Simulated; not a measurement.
# What PBE and CCSD(T) cost for AlSiH4S

AlSiH4S has 7 atoms, and is taken here with a charge of +1 and with spin multiplicity 1. A run at the CCSD(T)/def2-TZVPP level (182 basis functions) needed 33 s, on 2 threads of an Intel Xeon Platinum 8259CL (Cascade Lake). Every run below took under a minute.

Neighbour distances include: Si–S 2.10 Å, Al–S 2.19 Å, Al–Si 2.34 Å, Si–H 1.48 Å. No bond of normal length joins AlSiH2S and H2, which come within 2.08 Å. Single points, run with an electronic-structure code. Settings: def2-TZVPP (182 functions). Each run used 2 threads of an Intel Xeon Platinum 8259CL (Cascade Lake).

| Method | Energy (hartree) | Correlation energy (hartree) | HOMO–LUMO gap (eV) | Wall time | Notes |
| --- | --- | --- | --- | --- | --- |
| PBE-D4 | −931.80642 | – | – | 3.4 s |  |
| r²SCAN-D4 | −932.17898 | – | – | 6.0 s |  |
| B3LYP-D4 | −932.33030 | – | – | 4.4 s |  |
| PBE0-D4 | −931.88670 | – | 4.94 | 4.4 s |  |
| ωB97M-V | −932.18992 | – | – | 13 s |  |
| CCSD(T) | −930.89674 | −0.43062 | – | 33 s | 15 frozen orbitals |

On like hardware and at like settings, r²SCAN-D4 took about 1.8 times as long as PBE-D4, ωB97M-V about 3.7 times and CCSD(T) about 9.7 times.

The CCSD(T) run was launched with `dft run in.yaml --threads 2 --pin off --events-out ev --progress --plain --max-ram 4352MiB`.

Times are wall-clock times, each measured once on a shared host, where other jobs can slow it. The program was a development build of December 2026, and later builds may differ in speed. Unless noted, its times include a search for a lower state from other starts. Results belong to these settings; their convergence is not shown here.
